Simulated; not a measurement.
# What LDA and CCSD(T) cost for C2H8AlBS

C2H8AlBS has 13 atoms, and is taken here as neutral and with spin multiplicity 1. A run at the CCSD(T)/def2-TZVPP level (289 basis functions) needed 3.5 min, on 4 threads of an Arm Neoverse V1. Every run below took under five minutes.

Neighbour distances include: Al–S 2.39 Å, C–S 1.83 Å, Al–C 2.09 Å, Al–B 2.54 Å. Single points, run with an electronic-structure code. Hardware for each run: 4 threads of an Arm Neoverse V1.

| Method | Basis | Energy (hartree) | Correlation energy (hartree) | HOMO–LUMO gap (eV) | Dipole (D) | Wall time | Notes |
| --- | --- | --- | --- | --- | --- | --- | --- |
| LDA | def2-TZVPP (289 functions) | −743.05483 | – | 4.32 | – | 1.9 s |  |
| BLYP-D4 | def2-TZVPP (289 functions) | −746.49495 | – | 4.37 | – | 3.1 s |  |
| B97M-V | def2-TZVPP (289 functions) | −746.40273 | – | 4.82 | – | 13 s |  |
| r²SCAN-D4 | def2-TZVPP (289 functions) | −746.42161 | – | 4.83 | 1.70 | 7.0 s | also forces |
| HSE06-D4 | def2-TZVPP (289 functions) | −746.13801 | – | 5.48 | – | 4.8 s |  |
| LC-ωPBE | def2-TZVPP (289 functions) | −746.27120 | – | 10.83 | – | 3.7 s |  |
| PBE0-D4 | def2-TZVPP (289 functions) | −746.15942 | – | 6.24 | – | 4.4 s |  |
| PBE-QIDH | def2-TZVPP (289 functions) | −745.96095 | – | – | – | 8.0 s | 13 frozen orbitals |
| MP2 | def2-QZVPP (551 functions) | −745.36043 | −0.77804 | – | – | 35 s | 13 frozen orbitals |
| RPA@PBE | def2-TZVPP (289 functions) | −745.78052 | −1.28117 | – | – | 7.0 s | 13 frozen orbitals |
| CCSD(T) | def2-TZVPP (289 functions) | −745.38171 | −0.82259 | – | – | 3.5 min | 13 frozen orbitals |

With matching settings and hardware, PBE-QIDH/def2-TZVPP took about 4.3 times as long as LDA/def2-TZVPP, RPA@PBE/def2-TZVPP about 3.8 times and CCSD(T)/def2-TZVPP about 110 times. No ratio to LDA/def2-TZVPP is drawn for r²SCAN-D4/def2-TZVPP or MP2/def2-QZVPP, since the runs differ in settings.

The CCSD(T)/def2-TZVPP run was launched with `dft run in.yaml --threads 4 --pin off --events-out ev --progress --plain --max-ram 10444MiB`.

Times are wall-clock times, each measured once on a shared host, where other jobs can slow it. The times of the program are those of a development build of December 2026. Unless noted, its times include a search for a lower state from other starts. Results belong to these settings; their convergence is not shown here.
